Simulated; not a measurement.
Timings for LiAl2: PBE, MP2 and more

LiAl2 has 3 atoms, and is taken here with a charge of −1 and with spin multiplicity 1. A run at the MP2/def2-TZVPD level (103 basis functions) took 0.80 s, on 2 threads of an Arm Neoverse V2, building on an earlier run. Every run below took under ten seconds.

Neighbour distances: Al–Al 2.41 Å, Li–Al 2.71 Å. Single points, run with an electronic-structure code. Settings: def2-TZVPD (103 functions); started from an earlier run. Each one ran with 2 threads of an Arm Neoverse V2.

Method     Energy (hartree)  Correlation energy (hartree)  HOMO–LUMO gap (eV)  Wall time  Notes
BLYP-D4    −492.37017        –                             –                   0.85 s     no search from other starts
PBE-D4     −492.07644        –                             –                   0.95 s     no search from other starts
r²SCAN-D4  −492.29509        –                             0.06                1.9 s      no search from other starts
HF         −491.21748        –                             3.87                0.75 s     no search from other starts
HSE06-D4   −492.10114        –                             0.42                1.0 s      no search from other starts
LC-ωPBE    −492.13203        –                             4.14                2.1 s      no search from other starts
PBE0-D4    −492.11267        –                             1.10                2.3 s      also forces
PBE-QIDH   −491.92712        –                             –                   1.8 s      10 frozen orbitals; no search from other starts
MP2        −491.41271        −0.19524                      –                   0.80 s     10 frozen orbitals; no search from other starts

No ratio to PBE-D4 is drawn for the higher levels, because of different settings or a start from an earlier run. The highest filled level lies above zero in at least one run, where the extra charge is then held only by the finite basis.

The MP2 run was launched with:
    dft run in.yaml --threads 2 --pin off --events-out ev --progress --plain --max-ram 4352MiB

Times are wall-clock times, each measured once on a host shared with other jobs, which makes it rough. The times of the program are those of a development build of December 2026. Unless noted, its times include a search for a lower state from other starts. The results hold for the settings shown, and need not be converged.
